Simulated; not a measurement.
# What HF and r²SCAN cost for C3H7AlF3N

C3H7AlF3N has 15 atoms, and is taken here as neutral and with spin multiplicity 1. A run at the r²SCAN-D4/def2-SVP level (151 basis functions) needed 10 s, on 2 threads of an AMD EPYC (Zen 3).

Neighbour distances include: Al–F 2.10 Å, Al–N 1.99 Å, Al–C 1.98 to 2.46 Å, C–F 1.33 to 1.41 Å. Single points, run with an electronic-structure code. Each one ran with 2 threads of an AMD EPYC (Zen 3).

| Method | Basis | Energy (hartree) | HOMO–LUMO gap (eV) | Wall time | Notes |
| --- | --- | --- | --- | --- | --- |
| r²SCAN-D4 | def2-SVP (151 functions) | −714.55975 | 6.67 | 10 s | no search from other starts |
| HF | STO-3G (51 functions) | −703.19625 | – | 1.3 s |  |

No ratio is drawn from the two times, since the runs differ in settings.

The r²SCAN-D4/def2-SVP run was launched with `dft run input.yaml --threads 2 --pin off --max-ram 5220MiB --events-out events.jsonl --progress --plain --runs-dir runs`.

Times are wall-clock times, each measured once on a shared host, where other jobs can slow it. The program was a development build of December 2026, and later builds may differ in speed. Unless noted, its times include a search for a lower state from other starts. The results hold for the settings shown, and need not be converged.
